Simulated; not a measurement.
# Y2HfO5: results and run times by method

The system is a crystal of composition Y2HfO5. A run at the HSE06 level (16 atoms, 4×4×2 k mesh) finished in 1.8 min, on one NVIDIA H100 GPU and 2 threads of an AMD EPYC 7R13 (Zen 3). Every run below took under five minutes.

Cell: 16 atoms, space group Cmcm, edges of 5.956, 5.956 and 10.835 Å, angles of 90°, 90° and 139.8°, 15.49 Å³ per atom. Single points with forces, stress and bands on a path, run with an electronic-structure code. Settings: no spin polarisation. Each run used one NVIDIA H100 GPU and 2 threads of an AMD EPYC 7R13 (Zen 3).
- PBE (plane waves to 420 eV with PAW; 6×6×2 mesh; also fields on a grid): 22 s; gap 4.32 eV, pressure 2.6 GPa, largest force 0.199 eV/Å
- r²SCAN (plane waves to 500 eV with PAW; 6×6×2 mesh): 11 s; gap 4.74 eV, pressure 0.0 GPa, largest force 0.001 eV/Å
- HSE06 (plane waves to 420 eV with PAW; 4×4×2 mesh): 1.8 min; gap 5.84 eV, pressure −0.6 GPa, largest force 0.095 eV/Å
- PBE0 (plane waves to 420 eV with PAW; 4×4×2 mesh): 1.7 min; gap 6.57 eV, pressure −0.5 GPa, largest force 0.094 eV/Å

No ratio to PBE is drawn for r²SCAN, HSE06 or PBE0, since the runs differ in settings.

Starting cell: 16 atoms, space group Cmcm, edges of 5.982, 5.982 and 10.906 Å, angles of 90°, 90° and 139.8°, 15.75 Å³ per atom. Relaxation of cell and atoms, computed with an electronic-structure code. Settings: plane waves to 500 eV with PAW; a 6×6×2 k mesh; no spin polarisation. r²SCAN took 35 s on one NVIDIA H100 GPU and 2 threads of an AMD EPYC 7R13 (Zen 3). Result: relaxed volume 15.49 Å³/atom, gap 4.74 eV.

Each time is the wall time of a single run on a host shared with other jobs, which makes it rough. Other jobs may have used the GPU too. The times of the program are those of a development build of December 2026. Gaps are read on the k mesh, which can miss the band edges. The results hold for the settings shown, and need not be converged.
